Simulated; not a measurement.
# What PBE and CCSD(T) cost for C6H7NO

C6H7NO (SMILES Nc1cccc(O)c1) has 15 atoms, and is taken here as neutral and with spin multiplicity 1. A run at the CCSD(T)/def2-TZVPP level (346 basis functions) needed 14 s, on one NVIDIA H100 GPU and 2 threads of an AMD EPYC 7R13 (Zen 3). Every run below took under a minute.

Neighbour distances include: C–O 1.36 Å, C–N 1.38 Å, C–C 1.38 to 1.40 Å, O–H 0.96 Å. Single points, computed with an electronic-structure code. Hardware for each run: one NVIDIA H100 GPU and 2 threads of an AMD EPYC 7R13 (Zen 3).

| Method | Basis | Energy (hartree) | Correlation energy (hartree) | HOMO–LUMO gap (eV) | Dipole (D) | Wall time | Notes |
| --- | --- | --- | --- | --- | --- | --- | --- |
| BLYP-D4 | def2-TZVPP (346 functions) | −362.87773 | – | 4.07 | – | 7.5 s |  |
| revPBE-D4 | def2-TZVPP (346 functions) | −362.91738 | – | 4.11 | – | 7.0 s |  |
| B97M-V | def2-TZVPP (346 functions) | −362.95858 | – | 4.52 | – | 11 s |  |
| r²SCAN-D4 | def2-TZVPP (346 functions) | −362.77854 | – | 4.44 | 1.09 | 9.0 s | also forces |
| CAM-B3LYP-D4 | def2-TZVPP (346 functions) | −362.80781 | – | 8.26 | – | 9.5 s |  |
| HSE06-D4 | def2-TZVPP (346 functions) | −362.54731 | – | 5.23 | – | 8.0 s |  |
| PBE0-D4 | def2-TZVPP (346 functions) | −362.56728 | – | 5.99 | – | 7.5 s |  |
| B2PLYP | def2-TZVPP (346 functions) | −362.67679 | – | – | – | 10 s | 8 frozen orbitals |
| MP2 | def2-QZVPP (666 functions) | −362.23842 | −1.48449 | – | – | 12 s | 8 frozen orbitals |
| RPA@PBE | def2-TZVPP (346 functions) | −362.83545 | −2.17254 | – | – | 6.5 s | 8 frozen orbitals |
| CCSD(T) | def2-TZVPP (346 functions) | −362.22182 | −1.48363 | – | – | 14 s | 8 frozen orbitals |

No ratio to BLYP-D4/def2-TZVPP is drawn for the higher levels, because of different settings or a GPU on a shared host.

Neighbour distances at the start include: C–O 1.36 Å, C–N 1.39 Å, C–C 1.40 to 1.42 Å, O–H 0.97 Å. Geometry optimisations, run with an electronic-structure code.

| Method | Basis | Energy (hartree) | Dipole (D) | Wall time | Hardware |
| --- | --- | --- | --- | --- | --- |
| PBE-D4 | def2-SVP (147 functions) | −362.14382 | 1.09 | 7.0 s | 4 threads, Intel Xeon Platinum 8488C (Sapphire Rapids) |
| r²SCAN-D4 | def2-TZVP (290 functions) | −362.77348 | 1.14 | 44 s | 4 threads, Arm Neoverse V2 |
| B3LYP-D4 | def2-TZVP (290 functions) | −362.99804 | 1.16 | 51 s | 4 threads, Arm Neoverse V2 |

No ratio to PBE-D4/def2-SVP is drawn for r²SCAN-D4/def2-TZVP or B3LYP-D4/def2-TZVP, since the runs differ in hardware and settings.

The CCSD(T)/def2-TZVPP run was launched with `dft run in.yaml --threads 2 --pin off --events-out ev --progress --plain --max-ram 32768MiB --backend cuda --devices 0, --max-vram 18GiB`.

Each time is the wall time of a single run on a host shared with other jobs, which makes it rough. Other jobs may have used the GPU too. The program was a development build of December 2026, and later builds may differ in speed. Unless noted, its times include a search for a lower state from other starts. Results belong to these settings; their convergence is not shown here.
